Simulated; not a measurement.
# C6H3N3O: results and run times by method

C6H3N3O (SMILES N#Cc1ncc(C=O)cn1) has 13 atoms, and is taken here as neutral and with spin multiplicity 1. A run at the CCSD(T)/def2-SVP level (155 basis functions) took 2.1 min, on 2 threads of an Arm Neoverse V1.

Neighbour distances: C–O 1.20 Å, C–N 1.16 to 1.33 Å, C–C 1.40 to 1.48 Å, C–H 1.10 to 1.12 Å. Single points, computed with an electronic-structure code. Each run used 2 threads of an Arm Neoverse V1.

| Method | Basis | Energy (hartree) | Correlation energy (hartree) | Wall time | Notes |
| --- | --- | --- | --- | --- | --- |
| MP2 | def2-TZVPP (352 functions) | −469.01643 | −1.70617 | 29 s | 10 frozen orbitals |
| CCSD(T) | def2-SVP (155 functions) | −468.26394 | −1.48880 | 2.1 min | 10 frozen orbitals |

No ratio is drawn from the two times, since the runs differ in settings.

Another geometry was used too. Neighbour distances: C–O 1.20 Å, C–N 1.14 to 1.33 Å, C–C 1.40 to 1.47 Å, C–H 1.08 to 1.11 Å. Single point, computed with an electronic-structure code. Settings: def2-SVP (155 functions); no search from other starts. r²SCAN-D4 took 5.1 s on 2 threads of an Arm Neoverse V1. Result: energy −469.26978 hartree, HOMO–LUMO gap 2.89 eV.

The CCSD(T)/def2-SVP run was launched with `dft run input.yaml --threads 2 --pin off --max-ram 5220MiB --events-out events.jsonl --progress --plain --runs-dir runs`.

Times are wall-clock times, each measured once on a shared host, where other jobs can slow it. The program was a development build of December 2026, and later builds may differ in speed. Unless noted, its times include a search for a lower state from other starts. Results belong to these settings; their convergence is not shown here.
